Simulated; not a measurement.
MgY32N32: results and run times by method

The system is a supercell of composition MgY32N32 with a charge of +2 per cell. A run at the HSE06 level (65 atoms, 1×1×1 shifted k mesh) needed 15 s, on one NVIDIA GB200 GPU and 8 threads of an Arm Neoverse V2.

Cell: 65 atoms, edges of 9.713 Å, angles of 90°, 14.10 Å³ per atom. Single point with forces, populations and analysis of states, run with an electronic-structure code. Settings: plane waves to 420 eV with PAW; a 1×1×1 shifted k mesh; no spin polarisation; symmetry off. HSE06 took 15 s on one NVIDIA GB200 GPU and 8 threads of an Arm Neoverse V2. Result: gap 2.54 eV, largest force 0.175 eV/Å.

Cell: 65 atoms, edges of 9.713 Å, angles of 90°, 14.10 Å³ per atom. Its atoms' positions may differ from those above. Single point with forces, populations and analysis of states, computed with an electronic-structure code. Settings: plane waves to 500 eV with PAW; a 1×1×1 shifted k mesh; no spin polarisation; symmetry off. r²SCAN took 6.9 s on one NVIDIA GB300 GPU and 8 threads of an Arm Neoverse V2. Result: gap 1.89 eV, largest force 0.197 eV/Å.

The HSE06 run was launched with:
    dft run in.yaml --threads 8 --pin off --max-ram 118750MiB --runs-dir r --events-out ev --progress --plain --backend cuda --devices 0, --max-vram 170GiB

Each time is the wall time of a single run on a shared host, where other jobs can slow it. Other jobs may have used the GPU too. The times of the program are those of a development build of December 2026. Gaps lie between the cell's highest filled and lowest empty level on the k mesh. The results hold for the settings shown, and need not be converged.
